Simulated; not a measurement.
# MgZr2N4 at 2 levels of theory: results, times and hardware

The system is a crystal of composition MgZr2N4. A run at the r²SCAN level (14 atoms, 8×8×8 k mesh) took 82 s, on 1 thread of an AMD EPYC 7R43 (Zen 3). Every run below took under five minutes.

Cell: 14 atoms, space group I-42d, edges of 5.835 Å, angles of 112°, 112° and 104.6°, 10.87 Å³ per atom. Single points with forces and stress, run with an electronic-structure code. Settings: an 8×8×8 k mesh; no spin polarisation. Hardware for each run: 1 thread of an AMD EPYC 7R43 (Zen 3).

| Method | Basis | Gap (eV) | Pressure (GPa) | Largest force (eV/Å) | Wall time | Notes |
| --- | --- | --- | --- | --- | --- | --- |
| PBE | PAW, 420 eV | none | 0.0 | 0.004 | 4.7 min | also bands on a path, DOS and populations |
| r²SCAN | PAW, 500 eV | none | −2.5 | 0.090 | 82 s |  |

No cost ratio is given, since the runs differ in settings.

The r²SCAN run was launched with `dft run input.yaml --threads 1 --pin off --max-ram 2560MiB --backend cpu --events-out ev --progress --plain --runs-dir out`.

Times are wall-clock times, each measured once on a shared host, where other jobs can slow it. The times of the program are those of a development build of December 2026. The results hold for the settings shown, and need not be converged.
